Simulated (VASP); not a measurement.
The cost of calculations on Pd2Cu2

The system is a slab of composition Pd2Cu2. A run at the r²SCAN level (4 atoms, 6×6×3 k mesh) needed 96 s in VASP, with 1 MPI rank on an Intel Xeon Platinum 8488C (Sapphire Rapids). Every run below took under five minutes.

Cell: 4 atoms, edges of 2.988, 2.988 and 7.976 Å, angles of 90°. Single points with forces and stress, run with VASP 6.6.1. Settings: plane waves to 520 eV with PAW (Cu, Pd); a 6×6×3 k mesh; no spin polarisation.

Method  Gap (eV)  Largest force (eV/Å)  Wall time  Hardware
LDA     none      0.337                 38 s       1 MPI rank, Intel Xeon Platinum 8375C (Ice Lake)
r²SCAN  none      0.234                 96 s       1 MPI rank, Intel Xeon Platinum 8488C (Sapphire Rapids)

No ratio is drawn from the two times, since the runs differ in hardware and settings. The time of r²SCAN includes a first step with PBE, which took 24 s.

Each step of the r²SCAN run was launched with:
    mpirun -np 1 vasp_std > vasp.out

Each time is the wall time of a single run on a shared host, where other jobs can slow it. Results belong to these settings; their convergence is not shown here.
